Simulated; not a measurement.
# Timings for Hg3C: PBE and r²SCAN

The system is a crystal of composition Hg3C. A run at the r²SCAN level (8 atoms, 6×6×6 k mesh) took 42 s, on 1 thread of an Intel Xeon Platinum 8259CL (Cascade Lake). Every run below took under a minute.

Starting cell: 8 atoms, space group I4/mcm, edges of 6.412 Å, angles of 114.7°, 114.7° and 99.5°, 24.81 Å³ per atom. Relaxation of cell and atoms, run with an electronic-structure code. Settings: plane waves to 420 eV with PAW; a 6×6×6 k mesh; no spin polarisation. PBE took 44 s on 3 threads of an Intel Xeon Platinum 8259CL (Cascade Lake). Result: relaxed volume 24.81 Å³/atom, no gap.

The cell is the same as at the start above. Single point with forces and stress, run with an electronic-structure code. Settings: plane waves to 500 eV with PAW; a 6×6×6 k mesh; no spin polarisation. r²SCAN took 42 s on 1 thread of an Intel Xeon Platinum 8259CL (Cascade Lake). Result: no gap, pressure −1.8 GPa, largest force 0.037 eV/Å.

The r²SCAN run was launched with `dft run input.yaml --threads 1 --pin off --max-ram 2560MiB --backend cpu --events-out ev --progress --plain --runs-dir out`.

Times are wall-clock times, each measured once on a shared host, where other jobs can slow it. The program was a development build of December 2026, and later builds may differ in speed. Results belong to these settings; their convergence is not shown here.
